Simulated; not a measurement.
# Timings for C3H7O: PBE, PBE0 and more

C3H7O (SMILES CCC[O]) has 11 atoms, and is taken here as neutral and with spin multiplicity 2. A run at the PBE0-D4/def2-SVPD level (139 basis functions) finished in 8.6 s, on 4 threads of an Intel Xeon at 2.5 GHz (Skylake/Cascade Lake). Every run below took under five minutes.

Neighbour distances: C–O 1.35 Å, C–C 1.52 Å, C–H 1.09 to 1.11 Å. Single points, computed with an electronic-structure code. Settings: unrestricted. Each run used 4 threads of an Intel Xeon at 2.5 GHz (Skylake/Cascade Lake).

| Method | Basis | Energy (hartree) | Wall time | Notes |
| --- | --- | --- | --- | --- |
| LDA | def2-TZVPPD | −192.08221 | 7.4 s |  |
| PBE-D4 | def2-TZVPPD | −193.51721 | 16 s |  |
| r²SCAN-D4 | def2-TZVPPD | −193.65060 | 23 s |  |
| B3LYP-D4 | def2-TZVPPD | −193.77879 | 29 s |  |
| PBE0-D4 | def2-SVPD (139 functions) | −193.33130 | 8.6 s |  |
| ωB97M-V | def2-TZVPPD | −193.66415 | 64 s |  |
| B2PLYP | def2-TZVPPD | −193.59402 | 32 s | 4 frozen orbitals |

No ratio to PBE-D4/def2-TZVPPD is drawn for the higher levels, because of different settings or searches for a lower state.

The PBE0-D4/def2-SVPD run was launched with `dft run input.yaml --threads 4 --pin off --max-ram 10240MiB --backend cpu --events-out ev --progress --plain --runs-dir out`.

Times are wall-clock times, each measured once on a host shared with other jobs, which makes it rough. The program was a development build of December 2026, and later builds may differ in speed. Unless noted, its times include a search for a lower state from other starts. The results hold for the settings shown, and need not be converged.
